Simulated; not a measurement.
# How long does CCSD(T) take for C2H4FI?

C2H4FI has 8 atoms, and is taken here as neutral and with spin multiplicity 1. A run at the CCSD(T)/def2-SVP level (88 basis functions) finished in 18 s, on 1 thread of an Intel Xeon Platinum 8259CL (Cascade Lake). Every run below took under a minute.

Neighbour distances include: I–F 2.09 Å, C–I 2.10 Å, C–C 1.32 Å, I–H 1.72 Å. Single points, computed with an electronic-structure code. Settings: core potential. Hardware for each run: 1 thread of an Intel Xeon Platinum 8259CL (Cascade Lake).
- MP2 (def2-TZVPP, 199 functions; 7 frozen orbitals): 9.0 s; energy −475.20589 hartree, correlation energy −1.11430 hartree
- CCSD(T) (def2-SVP, 88 functions; 7 frozen orbitals): 18 s; energy −474.51055 hartree, correlation energy −0.65886 hartree

No ratio is drawn from the two times, since the runs differ in settings.

Another geometry was used too. Neighbour distances include: I–F 2.15 Å, C–I 2.11 Å, C–C 1.31 Å, I–H 1.68 Å. Single point, computed with an electronic-structure code. Settings: def2-SVP (88 functions); no search from other starts; core potential. r²SCAN-D4 took 3.9 s on 1 thread of an Intel Xeon Platinum 8259CL (Cascade Lake). Result: energy −475.91487 hartree.

The CCSD(T)/def2-SVP run was launched with `dft run input.yaml --threads 1 --pin off --max-ram 2610MiB --events-out events.jsonl --progress --plain --runs-dir runs`.

Times are wall-clock times, each measured once on a host shared with other jobs, which makes it rough. The times of the program are those of a development build of December 2026. Unless noted, its times include a search for a lower state from other starts. The results hold for the settings shown, and need not be converged.
